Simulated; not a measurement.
# BSi3NH10: results and run times by method

BSi3NH10 (SMILES BN([SiH3])[SiH2][SiH3]) has 15 atoms, and is taken here as neutral and with spin multiplicity 1. A run at the CCSD(T)/def2-TZVPP level (328 basis functions) needed 19 min, on 4 threads of an Arm Neoverse V1.

Neighbour distances include: Si–Si 2.34 Å, Si–N 1.76 Å, B–N 1.41 Å, Si–H 1.48 to 1.49 Å. Single points, computed with an electronic-structure code. Each run used 4 threads of an Arm Neoverse V1.

| Method | Basis | Energy (hartree) | Correlation energy (hartree) | HOMO–LUMO gap (eV) | Dipole (D) | Wall time | Notes |
| --- | --- | --- | --- | --- | --- | --- | --- |
| LDA | def2-TZVPP (328 functions) | −949.90090 | – | 5.35 | – | 2.2 s |  |
| revPBE-D4 | def2-TZVPP (328 functions) | −954.02559 | – | 5.59 | – | 3.4 s |  |
| B97M-V | def2-TZVPP (328 functions) | −953.98614 | – | 6.09 | – | 17 s |  |
| r²SCAN-D4 | def2-TZVPP (328 functions) | −954.07400 | – | 6.12 | 0.62 | 8.5 s | also forces |
| HSE06-D4 | def2-TZVPP (328 functions) | −953.71216 | – | 6.86 | – | 6.5 s |  |
| PBE0-D4 | def2-TZVPP (328 functions) | −953.73865 | – | 7.64 | – | 6.0 s |  |
| r²SCANh-D4 | def2-TZVPP (328 functions) | −954.06763 | – | 6.88 | – | 9.5 s |  |
| PBE-QIDH | def2-TZVPP (328 functions) | −953.46460 | – | – | – | 10 s | 17 frozen orbitals |
| MP2 | def2-QZVPP (624 functions) | −952.65741 | −0.74135 | – | – | 53 s | 17 frozen orbitals |
| RPA@PBE | def2-TZVPP (328 functions) | −953.11225 | −1.30256 | – | – | 9.0 s | 17 frozen orbitals |
| CCSD(T) | def2-TZVPP (328 functions) | −952.68436 | −0.79988 | – | – | 19 min | 17 frozen orbitals |

With matching settings and hardware, PBE-QIDH/def2-TZVPP took about 4.6 times as long as LDA/def2-TZVPP, RPA@PBE/def2-TZVPP about 4.2 times and CCSD(T)/def2-TZVPP about 520 times. No ratio to LDA/def2-TZVPP is drawn for r²SCAN-D4/def2-TZVPP or MP2/def2-QZVPP, since the runs differ in settings.

The CCSD(T)/def2-TZVPP run was launched with `dft run in.yaml --threads 4 --pin off --events-out ev --progress --plain --max-ram 11315MiB`.

Each time is the wall time of a single run on a host shared with other jobs, which makes it rough. The program was a development build of December 2026, and later builds may differ in speed. Unless noted, its times include a search for a lower state from other starts. Results belong to these settings; their convergence is not shown here.
